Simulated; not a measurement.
# How long does r²SCAN take for Ca5SnN?

The system is a crystal of composition Ca5SnN. A run at the r²SCAN level (7 atoms, 12×12×2 k mesh) took 61 s, on 1 thread of an Intel Xeon at 2.7 GHz. Every run below took under five minutes.

Cell: 7 atoms, space group P3m1, edges of 3.690, 3.690 and 17.992 Å, angles of 90°, 90° and 120°, 30.30 Å³ per atom. Single points with forces and stress, computed with an electronic-structure code. Settings: no spin polarisation. Each run used 1 thread of an Intel Xeon at 2.7 GHz.

| Method | Basis | k mesh | Gap (eV) | Pressure (GPa) | Largest force (eV/Å) | Wall time |
| --- | --- | --- | --- | --- | --- | --- |
| PBE | PAW, 420 eV | 6×6×2 | none | 0.1 | 0.048 | 12 s |
| r²SCAN | PAW, 500 eV | 12×12×2 | none | −0.2 | 0.117 | 61 s |

No ratio is drawn from the two times, since the runs differ in settings.

The r²SCAN run was launched with `dft run input.yaml --threads 1 --pin off --max-ram 2560MiB --backend cpu --events-out ev --progress --plain --runs-dir out`.

Times are wall-clock times, each measured once on a host shared with other jobs, which makes it rough. The times of the program are those of a development build of December 2026. Results belong to these settings; their convergence is not shown here.
